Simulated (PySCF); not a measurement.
# How long does PBE0 take for C7H14P?

C7H14P (SMILES CC1=CC[P+](C)(C)C1) has 22 atoms, and is taken here with a charge of +1 and with spin multiplicity 1. An NMR calculation at the PBE0/pcSseg-1 level (213 basis functions) finished in 19 s in PySCF, on 1 thread of an AMD EPYC 9R45 (Zen 5). Every run below took under a minute.

Neighbour distances: C–P 1.80 to 1.82 Å, C–C 1.34 to 1.52 Å, C–H 1.09 to 1.10 Å. NMR calculations, run with PySCF 2.14.0 (with in-house routines). Settings: pcSseg-1 (213 functions); density fitting. Hardware for each run: 1 thread of an AMD EPYC 9R45 (Zen 5).
- KT2: 31 s; mean C shielding 130.6 ppm, mean H shielding 28.63 ppm, HOMO–LUMO gap 5.16 eV
- PBE0 (continuum solvent, chloroform): 19 s; mean C shielding 129.8 ppm, mean H shielding 28.74 ppm, HOMO–LUMO gap 7.33 eV

No ratio is drawn from the two times, since the runs differ in settings.

Times are wall-clock times, each measured once on a shared host, where other jobs can slow it. The results hold for the settings shown, and need not be converged.
